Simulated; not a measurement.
As6S at 8 levels of theory: results, times and hardware

As6S has 7 atoms, and is taken here as neutral and with spin multiplicity 1. A run at the RPA@PBE/def2-SVP level (210 basis functions) needed 15 s, on 4 threads of an Arm Neoverse V1, building on an earlier run. Every run below took under five minutes.

Neighbour distances: As–As 2.43 to 2.55 Å, As–S 2.28 Å. Single points, run with an electronic-structure code. Settings: no search from other starts. Each run used 4 threads of an Arm Neoverse V1.

Method     Basis                      Energy (hartree)  Correlation energy (hartree)  HOMO–LUMO gap (eV)  Wall time  Notes
PBE-D4     def2-SVP (210 functions)   −13809.73000      –                             2.37                4.8 s      started from an earlier run
r²SCAN-D4  def2-TZVP (325 functions)  −13813.58704      –                             2.59                24 s       started from an earlier run
HF         6-31G (175 functions)      −13800.63517      –                             8.51                7.0 s
B3LYP-D4   6-31G (175 functions)      −13811.67479      –                             3.49                9.0 s
PBE0-D4    def2-SVP (210 functions)   −13810.11984      –                             3.94                12 s       started from an earlier run
B2PLYP     def2-TZVP (325 functions)  −13811.29815      –                             –                   1.9 min    59 frozen orbitals; started from an earlier run; also forces
MP2        def2-SVP (210 functions)   −13802.56932      −1.51027                      –                   14 s       59 frozen orbitals; started from an earlier run
RPA@PBE    def2-SVP (210 functions)   −13803.08322      −2.14093                      –                   15 s       59 frozen orbitals; started from an earlier run

On like hardware and at like settings, B3LYP-D4/6-31G took about 1.3 times as long as HF/6-31G. No ratio to HF/6-31G is drawn for the other higher levels, since the runs differ in settings.

The RPA@PBE/def2-SVP run was launched with:
    dft run in.yaml --threads 4 --pin off --events-out ev --progress --plain --max-ram 4787MiB

Times are wall-clock times, each measured once on a shared host, where other jobs can slow it. The program was a development build of December 2026, and later builds may differ in speed. The results hold for the settings shown, and need not be converged.
